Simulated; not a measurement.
# The cost of calculations on HBr2F

HBr2F (SMILES BrBr.F) has 4 atoms, and is taken here as neutral and with spin multiplicity 1. A run at the CCSD(T)/def2-TZVPPD level (171 basis functions) finished in 50 s, on 4 threads of an Arm Neoverse V1. Every run below took under a minute.

Neighbour distances: Br–Br 2.28 Å, F–H 0.93 Å. No bond of normal length joins HF and Br2, which come within 2.44 Å. Single points, run with an electronic-structure code. Each one ran with 4 threads of an Arm Neoverse V1.

| Method | Basis | Energy (hartree) | Correlation energy (hartree) | HOMO–LUMO gap (eV) | Wall time | Notes |
| --- | --- | --- | --- | --- | --- | --- |
| BLYP-D4 | def2-TZVPPD (171 functions) | −5248.85230 | – | – | 1.5 s |  |
| PBE-D4 | def2-TZVPPD (171 functions) | −5247.93701 | – | – | 1.4 s |  |
| B97M-V | def2-TZVPPD (171 functions) | −5247.83218 | – | – | 4.3 s |  |
| r²SCAN-D4 | def2-TZVPPD (171 functions) | −5248.72400 | – | – | 2.7 s |  |
| HF | STO-3G (42 functions) | −5187.90039 | – | – | 0.10 s |  |
| B3LYP-D4 | def2-TZVPPD (171 functions) | −5248.86221 | – | – | 2.2 s |  |
| HSE06-D4 | def2-TZVPPD (171 functions) | −5248.11466 | – | – | 2.1 s |  |
| PBE0-D4 | def2-TZVPPD (171 functions) | −5248.10965 | – | 4.57 | 1.9 s |  |
| B2PLYP | def2-TZVPPD (171 functions) | −5247.98083 | – | – | 3.2 s | 19 frozen orbitals |
| MP2 | def2-QZVPPD (295 functions) | −5246.47702 | −1.48583 | – | 8.5 s | 19 frozen orbitals |
| CCSD(T) | def2-TZVPPD (171 functions) | −5245.75528 | −0.86696 | – | 50 s | 19 frozen orbitals |

With matching settings and hardware, PBE0-D4/def2-TZVPPD took about 1.4 times as long as PBE-D4/def2-TZVPPD, B2PLYP/def2-TZVPPD about 2.3 times and CCSD(T)/def2-TZVPPD about 36 times. No ratio to PBE-D4/def2-TZVPPD is drawn for MP2/def2-QZVPPD, since the runs differ in settings.

Neighbour distances at the start: Br–Br 2.33 Å, F–H 0.93 Å. No bond of normal length joins Br2 and HF, which come within 4.80 Å. Geometry optimisations, run with an electronic-structure code.

| Method | Basis | Energy (hartree) | Dipole (D) | Wall time | Hardware |
| --- | --- | --- | --- | --- | --- |
| PBE-D4 | def2-SVP (83 functions) | −5247.15937 | 1.84 | 8.0 s | 2 threads, Arm Neoverse V1 |
| r²SCAN-D4 | def2-TZVPP (141 functions) | −5248.71650 | 1.86 | 15 s | 4 threads, Intel Xeon Platinum 8488C (Sapphire Rapids) |
| B3LYP-D4 | def2-TZVPP (141 functions) | −5248.85463 | 1.87 | 19 s | 4 threads, Intel Xeon Platinum 8488C (Sapphire Rapids) |

No ratio to PBE-D4/def2-SVP is drawn for r²SCAN-D4/def2-TZVPP or B3LYP-D4/def2-TZVPP, since the runs differ in hardware and settings.

The CCSD(T)/def2-TZVPPD run was launched with `dft run in.yaml --threads 4 --pin off --events-out ev --progress --plain --max-ram 9574MiB`.

Each time is the wall time of a single run on a host shared with other jobs, which makes it rough. The program was a development build of December 2026, and later builds may differ in speed. Unless noted, its times include a search for a lower state from other starts. Results belong to these settings; their convergence is not shown here.
